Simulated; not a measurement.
C3H7BOS: results and run times by method

C3H7BOS (SMILES CCB1OC1S) has 13 atoms, and is taken here as neutral and with spin multiplicity 1. A run at the CCSD(T)/def2-TZVPP level (295 basis functions) needed 16 min, on 4 threads of an Arm Neoverse V1.

Neighbour distances include: C–S 1.76 Å, C–O 1.51 Å, B–O 1.33 Å, C–C 1.53 Å. Single points, run with an electronic-structure code. Each run used 4 threads of an Arm Neoverse V1.

Method      Basis                       Energy (hartree)  Correlation energy (hartree)  HOMO–LUMO gap (eV)  Dipole (D)  Wall time  Notes
BLYP-D4     def2-TZVPP (295 functions)  −616.83126        –                             4.61                –           5.5 s
revPBE-D4   def2-TZVPP (295 functions)  −616.79434        –                             4.70                –           6.5 s
B97M-V      def2-TZVPP (295 functions)  −616.79379        –                             5.23                –           16 s
r²SCAN-D4   def2-TZVPP (295 functions)  −616.74889        –                             5.21                2.54        8.5 s      also forces
HSE06-D4    def2-TZVPP (295 functions)  −616.48892        –                             6.02                –           10 s
PBE0-D4     def2-TZVPP (295 functions)  −616.50921        –                             6.80                –           7.5 s
r²SCANh-D4  def2-TZVPP (295 functions)  −616.73676        –                             5.99                –           11 s
PBE-QIDH    def2-TZVPP (295 functions)  −616.38108        –                             –                   –           14 s       10 frozen orbitals
MP2         def2-QZVPP (565 functions)  −615.96428        −1.09133                      –                   –           46 s       10 frozen orbitals
RPA@PBE     def2-TZVPP (295 functions)  −616.45828        −1.67173                      –                   –           7.5 s      10 frozen orbitals
CCSD(T)     def2-TZVPP (295 functions)  −615.96656        −1.11496                      –                   –           16 min     10 frozen orbitals

At the same numerical settings on the same kind of machine, PBE-QIDH/def2-TZVPP took about 2.4 times as long as BLYP-D4/def2-TZVPP, RPA@PBE/def2-TZVPP about 1.4 times and CCSD(T)/def2-TZVPP about 180 times. No ratio to BLYP-D4/def2-TZVPP is drawn for r²SCAN-D4/def2-TZVPP or MP2/def2-QZVPP, since the runs differ in settings.

The CCSD(T)/def2-TZVPP run was launched with:
    dft run in.yaml --threads 4 --pin off --events-out ev --progress --plain --max-ram 10444MiB

Times are wall-clock times, each measured once on a host shared with other jobs, which makes it rough. The times of the program are those of a development build of December 2026. Unless noted, its times include a search for a lower state from other starts. The results hold for the settings shown, and need not be converged.
